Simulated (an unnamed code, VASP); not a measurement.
# Timings for InP: PBE, B3LYP and more

The system is a crystal of composition InP. A relaxation of cell and atoms at the B3LYP level (2 atoms, 4×4×4 k mesh) took 51 s in the unnamed code, on one NVIDIA H100 GPU and 2 threads of an AMD EPYC 7R13 (Zen 3).

Starting cell: 2 atoms, space group Fm-3m, edges of 3.915 Å, angles of 60°, 21.22 Å³ per atom. Relaxations of cell and atoms, computed with the unnamed code. Settings: no spin polarisation.

| Method | Basis | k mesh | Relaxed volume (Å³/atom) | Gap (eV) | Wall time | Hardware | Notes |
| --- | --- | --- | --- | --- | --- | --- | --- |
| PBE-D4 | PAW, 420 eV | 8×8×8 | 20.42 | none | 3.6 s | 2 threads, Arm Neoverse V2 | also fields on a grid |
| r²SCAN | PAW, 500 eV | 18×18×18 | 20.75 | none | 41 s | 1 thread, Intel Xeon 6975P-C (Granite Rapids) | also fields on a grid |
| HF | PAW, 420 eV | 4×4×4 | 21.60 | none | 82 s | 1 × NVIDIA H100 + 2 threads, AMD EPYC 7R13 (Zen 3) |  |
| B3LYP | PAW, 420 eV | 4×4×4 | 21.80 | none | 51 s | 1 × NVIDIA H100 + 2 threads, AMD EPYC 7R13 (Zen 3) |  |
| HSE06 | PAW, 420 eV | 4×4×4 | 20.61 | none | 41 s | 1 × NVIDIA H100 + 2 threads, AMD EPYC 7R13 (Zen 3) |  |
| PBE0 | PAW, 420 eV | 4×4×4 | 20.55 | none | 21 s | 1 × NVIDIA H100 + 2 threads, AMD EPYC 7R13 (Zen 3) |  |

No ratio to PBE-D4 is drawn for the higher levels, since the runs differ in hardware and settings.

The cell is the same as at the start above. Single points, computed with VASP 6.6.1. Settings: plane waves to 520 eV with PAW (In_d, P); an 8×8×8 k mesh; no spin polarisation.

| Method | Gap (eV) | Pressure (GPa) | Hardware | Notes |
| --- | --- | --- | --- | --- |
| PBE | none | −0.1 | 1 MPI rank, Intel Xeon Platinum 8488C (Sapphire Rapids) |  |
| r²SCAN | none | −2.0 | 1 MPI rank, Intel Xeon Platinum 8259CL (Cascade Lake) | also fields on a grid |
| HSE06 | none | −2.9 | 4 MPI ranks, Intel Xeon Platinum 8259CL (Cascade Lake) |  |

Each step of the HSE06 (VASP) run was launched with `mpirun -np 4 vasp_std > vasp.out`.

Times are wall-clock times, each measured once on a host shared with other jobs, which makes it rough. Other jobs may have used the GPU too. The times of the unnamed code are those of a development build of December 2026. The 4×4×4 mesh is coarse, and a denser one would cost more. Results belong to these settings; their convergence is not shown here.
